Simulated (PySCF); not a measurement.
What ωB97X-D and PBE0 cost for C5H4F4O2

C5H4F4O2 (SMILES O=C1OC(F)C1CC(F)(F)F) has 15 atoms, and is taken here as neutral and with spin multiplicity 1. An NMR calculation at the PBE0/pcSseg-1 level (207 basis functions) needed 80 s in PySCF, on 1 thread of an Arm Neoverse N1.

Neighbour distances: C–F 1.33 to 1.34 Å, C–O 1.18 to 1.43 Å, C–C 1.51 to 1.53 Å, C–H 1.10 Å. NMR calculations, run with PySCF 2.14.0 (with in-house routines). Settings: density fitting. Hardware for each run: 1 thread of an Arm Neoverse N1.

Method   Basis                     Mean C shielding (ppm)  Mean H shielding (ppm)  HOMO–LUMO gap (eV)  Wall time  Notes
PBE0     pcSseg-1 (207 functions)  86.1                    27.82                   8.30                80 s       also field gradients and fields on a grid
ωB97X-D  pcSseg-2 (452 functions)  82.6                    27.87                   12.00               5.7 min

No ratio is drawn from the two times, since the runs differ in settings.

Times are wall-clock times, each measured once on a host shared with other jobs, which makes it rough. The results hold for the settings shown, and need not be converged.
